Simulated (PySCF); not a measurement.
# What B97-D and ωB97X-D cost for C10H8F2O2

C10H8F2O2 (SMILES COc1cccc2c(C(F)F)coc12) has 22 atoms, and is taken here as neutral and with spin multiplicity 1. An NMR calculation at the ωB97X-D/6-31G* level (212 basis functions) took 66 s in PySCF, on 1 thread of an Arm Neoverse V1. Every run below took under five minutes.

Neighbour distances: C–F 1.36 Å, C–O 1.34 to 1.41 Å, C–C 1.36 to 1.49 Å, C–H 1.07 to 1.10 Å. NMR calculation, computed with PySCF 2.14.0 (with in-house routines). Settings: 6-31G* (212 functions); density fitting. ωB97X-D took 66 s on 1 thread of an Arm Neoverse V1. Result: mean C shielding 81.8 ppm, mean H shielding 26.42 ppm, HOMO–LUMO gap 9.20 eV.

Another geometry was used too. Neighbour distances: C–F 1.35 to 1.36 Å, C–O 1.35 to 1.42 Å, C–C 1.36 to 1.49 Å, C–H 1.08 to 1.10 Å. Single point, run with PySCF 2.14.0 (with in-house routines). Settings: 6-31G* (212 functions); density fitting. B97-D took 59 s on 1 thread of an Arm Neoverse V1. Result: energy −735.45605 hartree, HOMO–LUMO gap 3.70 eV, dipole 1.40 D.

Each time is the wall time of a single run on a shared host, where other jobs can slow it. Results belong to these settings; their convergence is not shown here.
